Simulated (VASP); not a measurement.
# What PBE and r²SCAN cost for PdNiCu

The system is a crystal of composition PdNiCu. A run at the r²SCAN level (3 atoms, 11×11×4 k mesh) needed 9.3 min in VASP, with 1 MPI rank on an Intel Xeon (Emerald Rapids).

Cell: 3 atoms, space group P3m1, edges of 2.659, 2.659 and 6.353 Å, angles of 90°, 90° and 120°, 12.97 Å³ per atom. Single points with forces, stress and populations, run with VASP 6.6.1. Settings: spin-polarised.

| Method | Basis | k mesh | Gap (eV) | Pressure (GPa) | Largest force (eV/Å) | Net moment (μB) | Wall time | Hardware |
| --- | --- | --- | --- | --- | --- | --- | --- | --- |
| PBE | PAW (Cu, Ni, Pd), 520 eV | 6×6×2 | none | −0.6 | 0.146 | 0.65 | 29 s | 1 MPI rank, AMD EPYC 7R13 (Zen 3) |
| PBEsol | PAW (Cu, Ni, Pd), 600 eV | 18×18×6 | none | −8.7 | 0.207 | 0.67 | 7.4 min | 1 MPI rank, AMD EPYC (Zen 5) |
| r²SCAN | PAW (Cu, Ni, Pd), 660 eV | 11×11×4 | none | −5.5 | 0.171 | 0.87 | 9.3 min | 1 MPI rank, Intel Xeon (Emerald Rapids) |

No ratio to PBE is drawn for r²SCAN, since the runs differ in hardware and settings. The time of r²SCAN includes a first step with PBE, which took 2.1 min.

The starting cell is the same as above. Relaxation of cell and atoms, computed with VASP 6.6.1. Further output: populations. Settings: plane waves to 530 eV with PAW (Cu, Ni, Pd); an 18×18×8 k mesh; spin-polarised. r²SCAN took 60 min with 4 MPI ranks on an Intel Xeon Platinum 8488C (Sapphire Rapids). Result: relaxed volume 12.62 Å³/atom, no gap, net moment 0.93 μB.

Each step of the r²SCAN (single point) run was launched with `mpirun -np 1 vasp_std > vasp.out`.

Times are wall-clock times, each measured once on a host shared with other jobs, which makes it rough. The 6×6×2 mesh is coarse, and a denser one would cost more. The results hold for the settings shown, and need not be converged.
